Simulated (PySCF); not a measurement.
# The cost of calculations on TiNHCl2

TiNHCl2 has 5 atoms, and is taken here as neutral and with spin multiplicity 1. A run at the CCSD(T)/def2-TZVPP level (193 basis functions) needed 11 min in PySCF, on 2 threads of an Intel Xeon Platinum 8259CL (Cascade Lake).

Neighbour distances: Ti–Cl 2.23 Å, Ti–N 1.65 Å, N–H 1.01 Å. Single points, computed with PySCF 2.14.0. Settings: def2-TZVPP (193 functions); density fitting. Each one ran with 2 threads of an Intel Xeon Platinum 8259CL (Cascade Lake).

| Method | Energy (hartree) | Correlation energy (hartree) | HOMO–LUMO gap (eV) | Dipole (D) | Wall time | Notes |
| --- | --- | --- | --- | --- | --- | --- |
| PBE-D4 | −1824.77579 | – | 2.35 | 1.49 | 15 s |  |
| SVWN5 | −1820.00274 | – | 2.27 | 1.51 | 11 s |  |
| r²SCAN-D4 | −1825.30625 | – | 2.77 | 1.55 | 21 s |  |
| B3LYP-D4 | −1825.46881 | – | 4.12 | 1.60 | 11 s |  |
| PBE0-D4 | −1824.84673 | – | 4.76 | 1.64 | 11 s |  |
| ωB97M-V | −1825.28443 | – | 9.02 | 1.75 | 54 s |  |
| PBE-QIDH | −1824.56041 | – | – | – | 12 s | 16 frozen orbitals |
| MP2 | −1823.64519 | −1.04085 | – | – | 3.6 s | 16 frozen orbitals |
| CCSD(T) | −1823.71136 | −1.10702 | – | – | 11 min | 16 frozen orbitals |

At the same numerical settings on the same kind of machine, PBE-QIDH took about 0.78 times as long as PBE-D4, MP2 about 0.24 times and CCSD(T) about 44 times. A ratio under one can come from fewer iterations or a quieter host. MP2 gives 94 % of the correlation energy of CCSD(T).

The CCSD(T) run was launched with `python input.py`.

Each time is the wall time of a single run on a host shared with other jobs, which makes it rough. Results belong to these settings; their convergence is not shown here.
